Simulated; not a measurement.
How long does PBE0 take for GaSiH2OClF2?

GaSiH2OClF2 (SMILES F[SiH](F)[O][GaH][Cl]) has 8 atoms, and is taken here as neutral and with spin multiplicity 3, which need not be its ground state. A run at the PBE0/def2-SVPD level (174 basis functions) finished in 66 s, on 2 threads of an Arm Neoverse V2. Every run below took under five minutes.

Neighbour distances include: Ga–Cl 2.14 Å, Ga–O 1.78 Å, Si–F 1.61 Å, Si–O 1.63 Å. Single point, run with an electronic-structure code. Settings: def2-SVPD (174 functions); unrestricted. PBE0 took 66 s on 2 threads of an Arm Neoverse V2. Result: energy −2949.22639 hartree.

Another geometry was used too. Neighbour distances include: Ga–Cl 2.07 Å, Ga–O 1.77 Å, Si–F 1.59 Å, Si–O 1.60 Å. Single point, computed with an electronic-structure code. Settings: def2-SVP (120 functions); unrestricted; no search from other starts. r²SCAN-D4 took 8.7 s on 2 threads of an Arm Neoverse V2. Result: energy −2949.81585 hartree.

The PBE0/def2-SVPD run was launched with:
    dft run input.yaml --threads 2 --pin off --max-ram 4350MiB --events-out events.jsonl --progress --plain --runs-dir runs

Each time is the wall time of a single run on a host shared with other jobs, which makes it rough. The program was a development build of December 2026, and later builds may differ in speed. Unless noted, its times include a search for a lower state from other starts. Results belong to these settings; their convergence is not shown here.
